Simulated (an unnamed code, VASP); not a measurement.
# Sc2C36O8: results and run times by method

The system is a slab of composition Sc2C36O8. A run at the HSE06 level (46 atoms, 3×3×1 k mesh) needed 2.5 min in the unnamed code, on 8 threads of an Arm Neoverse V1.

Cell: 46 atoms, edges of 5.044, 5.044 and 25.084 Å, angles of 90°. Single point, computed with the unnamed code. Settings: plane waves to 420 eV with PAW; a 3×3×1 k mesh; no spin polarisation. HSE06 took 2.5 min on 8 threads of an Arm Neoverse V1. Result: gap 0.41 eV.

The cell is the same as above. Single point with forces and stress, run with VASP 6.6.1. Settings: plane waves to 520 eV with PAW (C, O, Sc_sv); a 4×4×1 k mesh; no spin polarisation. PBE with 1 MPI rank on an Intel Xeon. Result: no gap, largest force 0.181 eV/Å.

The HSE06 run was launched with `dft run input.yaml --threads 8 --pin off --max-ram 23552MiB --backend cpu --events-out ev --progress --plain --runs-dir out`.

Times are wall-clock times, each measured once on a host shared with other jobs, which makes it rough. The times of the unnamed code are those of a development build of December 2026. Gaps lie between the cell's highest filled and lowest empty level on the k mesh. The results hold for the settings shown, and need not be converged.
